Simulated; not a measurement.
GePHO: results and run times by method

GePHO has 4 atoms, and is taken here as neutral and with spin multiplicity 3, which need not be its ground state. A run at the CCSDT(Q)/cc-pVDZ level (64 basis functions) took 8.5 s, on one NVIDIA H100 GPU and 2 threads of an AMD EPYC 7R13 (Zen 3). Every run below took under a minute.

Neighbour distances: Ge–O 1.81 Å, P–O 1.63 Å, P–H 1.43 Å. Single points, run with an electronic-structure code. Settings: cc-pVDZ (64 functions); unrestricted.

Method    Energy (hartree)  Correlation energy (hartree)  Wall time  Hardware                                            Notes
PBE       −2493.55348       –                             4.4 s      1 thread, AMD EPYC 7R13 (Zen 3)
r²SCAN    −2494.02628       –                             11 s       1 thread, AMD EPYC 7R13 (Zen 3)
HF        −2491.49834       –                             4.0 s      1 thread, AMD EPYC 7R13 (Zen 3)
B3LYP     −2494.16661       –                             6.5 s      1 thread, AMD EPYC 7R13 (Zen 3)
PBE0      −2493.62907       –                             4.0 s      1 thread, AMD EPYC 7R13 (Zen 3)
ωB97M-V   −2493.94812       –                             17 s       1 thread, AMD EPYC 7R13 (Zen 3)
B2PLYP    −2493.49182       –                             7.5 s      1 thread, AMD EPYC 7R13 (Zen 3)                     20 frozen orbitals
RPA@PBE   −2492.02847       −0.58069                      6.5 s      1 thread, AMD EPYC 7R13 (Zen 3)                     20 frozen orbitals
CCSD(T)   −2491.87819       −0.37986                      17 s       1 thread, AMD EPYC 7R13 (Zen 3)                     20 frozen orbitals
CCSDT(Q)  −2491.88052       −0.38217                      8.5 s      1 × NVIDIA H100 + 2 threads, AMD EPYC 7R13 (Zen 3)  20 frozen orbitals

No ratio to PBE is drawn for the higher levels, because of different hardware or searches for a lower state. CCSDT(Q) lies 2.33 millihartree below CCSD(T).

The CCSDT(Q) run was launched with:
    dft run in.yaml --threads 2 --pin off --events-out ev --progress --plain --max-ram 24576MiB --backend cuda --devices 0, --max-vram 18GiB

Times are wall-clock times, each measured once on a host shared with other jobs, which makes it rough. Other jobs may have used the GPU too. The program was a development build of December 2026, and later builds may differ in speed. Unless noted, its times include a search for a lower state from other starts. Results belong to these settings; their convergence is not shown here.
